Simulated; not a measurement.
# What PBE and CCSD(T) cost for C2H3BN

C2H3BN has 7 atoms, and is taken here as neutral and with spin multiplicity 2. A run at the CCSD(T)/def2-TZVPP level (166 basis functions) finished in 74 s, on 2 threads of an Arm Neoverse V2. Every run below took under five minutes.

Neighbour distances include: C–N 1.33 Å, C–C 1.37 Å, B–C 1.45 to 1.48 Å, N–H 1.00 to 1.01 Å. Single points, computed with an electronic-structure code. Settings: def2-TZVPP (166 functions); unrestricted. Hardware for each run: 2 threads of an Arm Neoverse V2.

| Method | Energy (hartree) | Correlation energy (hartree) | Wall time | Notes |
| --- | --- | --- | --- | --- |
| PBE-D4 | −157.35343 | – | 2.1 s |  |
| r²SCAN-D4 | −157.46509 | – | 3.8 s |  |
| B3LYP-D4 | −157.56660 | – | 2.3 s |  |
| PBE0-D4 | −157.36677 | – | 2.5 s |  |
| ωB97M-V | −157.48874 | – | 7.5 s |  |
| CCSD(T) | −157.19812 | −0.63033 | 74 s | 4 frozen orbitals |

No ratio to PBE-D4 is drawn for the higher levels, because of different settings or searches for a lower state.

The CCSD(T) run was launched with `dft run in.yaml --threads 2 --pin off --events-out ev --progress --plain --max-ram 4352MiB`.

Times are wall-clock times, each measured once on a host shared with other jobs, which makes it rough. The program was a development build of December 2026, and later builds may differ in speed. Unless noted, its times include a search for a lower state from other starts. The results hold for the settings shown, and need not be converged.
